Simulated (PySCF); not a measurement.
# What PBE and PBE0 cost for C2H6AlO

C2H6AlO has 10 atoms, and is taken here with a charge of +1 and with spin multiplicity 1. A run at the PBE0-D3(BJ)/def2-TZVP level (166 basis functions) took 3.6 s in PySCF, on 1 thread of an Arm Neoverse V2. Every run below took under ten seconds.

Neighbour distances: Al–O 1.98 Å, C–O 1.44 Å, C–H 1.10 Å. Single points, computed with PySCF 2.14.0 (with in-house routines). Settings: def2-TZVP (166 functions); density fitting. Each run used 1 thread of an Arm Neoverse V2.
- PBE-D3(BJ): 8.3 s; energy −396.96322 hartree, HOMO–LUMO gap 4.23 eV
- B97-2: 4.0 s; energy −397.24028 hartree, HOMO–LUMO gap 5.70 eV
- PBE0-D3(BJ): 3.6 s; energy −396.99707 hartree, HOMO–LUMO gap 5.96 eV
- ωB97X-D3(BJ): 4.4 s; energy −397.36638 hartree, HOMO–LUMO gap 10.12 eV

With matching settings and hardware, PBE0-D3(BJ) took about 0.43 times as long as PBE-D3(BJ). A ratio under one can come from fewer iterations or a quieter host.

Times are wall-clock times, each measured once on a host shared with other jobs, which makes it rough. The results hold for the settings shown, and need not be converged.
